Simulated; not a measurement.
# The cost of calculations on CH2KLiSSe

CH2KLiSSe has 7 atoms, and is taken here as neutral and with spin multiplicity 1. A run at the r²SCAN-D4/def2-SVP level (107 basis functions) needed 3.3 s, on 2 threads of an Arm Neoverse V1.

Neighbour distances include: K–Se 3.35 Å, Se–S 2.22 Å, C–Se 1.88 Å, Li–Se 2.47 Å. Single points, computed with an electronic-structure code. Each one ran with 2 threads of an Arm Neoverse V1.

| Method | Basis | Energy (hartree) | Wall time | Notes |
| --- | --- | --- | --- | --- |
| r²SCAN-D4 | def2-SVP (107 functions) | −3445.93115 | 3.3 s | no search from other starts |
| HF | STO-3G (52 functions) | −3405.78440 | 0.36 s |  |

No cost ratio is given, since the runs differ in settings.

The r²SCAN-D4/def2-SVP run was launched with `dft run input.yaml --threads 2 --pin off --max-ram 4350MiB --events-out events.jsonl --progress --plain --runs-dir runs`.

Each time is the wall time of a single run on a shared host, where other jobs can slow it. The program was a development build of December 2026, and later builds may differ in speed. Unless noted, its times include a search for a lower state from other starts. The results hold for the settings shown, and need not be converged.
